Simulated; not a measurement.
# What PBE and RPA@PBE cost for Ta2Te4

Ta2Te4 has 6 atoms, and is taken here as neutral and with spin multiplicity 1. A run at the RPA@PBE/def2-TZVP level (280 basis functions) finished in 36 s, on 4 threads of an Arm Neoverse V1, building on an earlier run.

Neighbour distances: Ta–Ta 2.45 Å, Ta–Te 2.62 to 2.82 Å, Te–Te 2.74 Å. Single points, computed with an electronic-structure code. Settings: def2-TZVP (280 functions); no search from other starts; core potential; started from an earlier run. Hardware for each run: 4 threads of an Arm Neoverse V1.

| Method | Energy (hartree) | Correlation energy (hartree) | HOMO–LUMO gap (eV) | Dipole (D) | Wall time | Notes |
| --- | --- | --- | --- | --- | --- | --- |
| PBE-D4 | −1186.40338 | – | 0.88 | – | 8.0 s |  |
| r²SCAN-D4 | −1186.81085 | – | 1.02 | – | 18 s |  |
| HF | −1180.90027 | – | 6.39 | – | 44 s |  |
| PBE0-D4 | −1186.35790 | – | 2.09 | 4.28 | 24 s | also forces |
| B2PLYP | −1185.39368 | – | – | – | 27 s | 16 frozen orbitals |
| MP2 | −1183.54569 | −2.64537 | – | – | 35 s | 16 frozen orbitals |
| RPA@PBE | −1184.07098 | −3.28950 | – | – | 36 s | 16 frozen orbitals |

No ratio to PBE-D4 is drawn for the higher levels, because of different settings or a start from an earlier run.

The RPA@PBE run was launched with `dft run in.yaml --threads 4 --pin off --events-out ev --progress --plain --max-ram 4787MiB`.

Times are wall-clock times, each measured once on a host shared with other jobs, which makes it rough. The program was a development build of December 2026, and later builds may differ in speed. Results belong to these settings; their convergence is not shown here.
